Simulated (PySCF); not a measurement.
# The cost of calculations on NS2O4F2

NS2O4F2 (SMILES O=S(=O)(F)[N-]S(=O)(=O)F) has 9 atoms, and is taken here with a charge of −1 and with spin multiplicity 1. An NMR calculation at the PBE0/pcSseg-1 level (167 basis functions) finished in 21 s in PySCF, on 1 thread of an Arm Neoverse V1. Every run below took under a minute.

Neighbour distances: S–F 1.67 to 1.71 Å, S–O 1.40 to 1.47 Å, N–S 1.57 to 1.61 Å. TDDFT calculation with polarisability, computed with PySCF 2.14.0 (with in-house routines). Settings: def2-SVPD (212 functions); density fitting. CAM-B3LYP (5 singlets and 2 triplets) took 48 s on 1 thread of an Arm Neoverse V1. Result: lowest singlet excitation 6.81 eV, HOMO–LUMO gap 10.26 eV.

The geometry is the same as above. NMR calculation with field gradients, computed with PySCF 2.14.0 (with in-house routines). Settings: pcSseg-1 (167 functions); density fitting. PBE0 took 21 s on 1 thread of an Arm Neoverse V1. Result: HOMO–LUMO gap 8.40 eV.

Times are wall-clock times, each measured once on a shared host, where other jobs can slow it. The results hold for the settings shown, and need not be converged.
